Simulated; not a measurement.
# Timings for SmIr2Si2: LDA, r²SCAN and more

The system is a crystal of composition SmIr2Si2. A run at the r²SCAN level (5 atoms, 9×9×9 k mesh) needed 24 min, on 2 threads of an Arm Neoverse V1.

Cell: 5 atoms, space group I4/mmm, edges of 5.774 Å, angles of 138.8°, 138.8° and 59.7°, 16.53 Å³ per atom. Single points with forces and stress, computed with an electronic-structure code. Settings: a 9×9×9 k mesh.

| Method | Basis | Gap (eV) | Pressure (GPa) | Largest force (eV/Å) | Net moment (μB) | Wall time | Hardware | Notes |
| --- | --- | --- | --- | --- | --- | --- | --- | --- |
| LDA | PAW, 420 eV | none | −2.5 | – | 5.66 | 2.1 min | 1 thread, Intel Xeon at 2.3 GHz | spin-polarised; also bands on a path and band characters |
| PBEsol | PAW, 420 eV | none | −2.1 | 0.537 | – | 19 s | 1 thread, Intel Xeon at 2.3 GHz | no spin polarisation |
| r²SCAN | PAW, 500 eV | none | 5.1 | – | 5.57 | 24 min | 2 threads, Arm Neoverse V1 | spin-polarised; also bands on a path |

No ratio to LDA is drawn for r²SCAN, since the runs differ in hardware and settings. The forces show that the atoms are well away from equilibrium.

The r²SCAN run was launched with `dft run input.yaml --threads 2 --pin off --max-ram 5632MiB --backend cpu --events-out ev --progress --plain --runs-dir out`.

Times are wall-clock times, each measured once on a shared host, where other jobs can slow it. The times of the program are those of a development build of December 2026. With spin, its times can include a search for a lower state. Some runs may not have reached the lowest state. Results belong to these settings; their convergence is not shown here.
